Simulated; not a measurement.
# C4H10BN at 2 levels of theory: results, times and hardware

C4H10BN (SMILES BC1(N)CCC1) has 16 atoms, and is taken here as neutral and with spin multiplicity 1. A run at the r²SCAN-D4/def2-SVP level (134 basis functions) needed 2.4 s, on 2 threads of an Intel Xeon 6975P-C (Granite Rapids). Every run below took under ten seconds.

Neighbour distances include: C–N 1.44 Å, C–C 1.53 to 1.59 Å, B–C 1.56 Å, N–H 1.01 to 1.02 Å. Single points, run with an electronic-structure code. Each run used 2 threads of an Intel Xeon 6975P-C (Granite Rapids).

| Method | Basis | Energy (hartree) | HOMO–LUMO gap (eV) | Wall time | Notes |
| --- | --- | --- | --- | --- | --- |
| r²SCAN-D4 | def2-SVP (134 functions) | −237.65648 | 3.54 | 2.4 s | no search from other starts |
| HF | STO-3G (40 functions) | −233.52210 | – | 0.30 s |  |

No cost ratio is given, since the runs differ in settings.

The r²SCAN-D4/def2-SVP run was launched with `dft run input.yaml --threads 2 --pin off --max-ram 5220MiB --events-out events.jsonl --progress --plain --runs-dir runs`.

Times are wall-clock times, each measured once on a host shared with other jobs, which makes it rough. The times of the program are those of a development build of December 2026. Unless noted, its times include a search for a lower state from other starts. The results hold for the settings shown, and need not be converged.
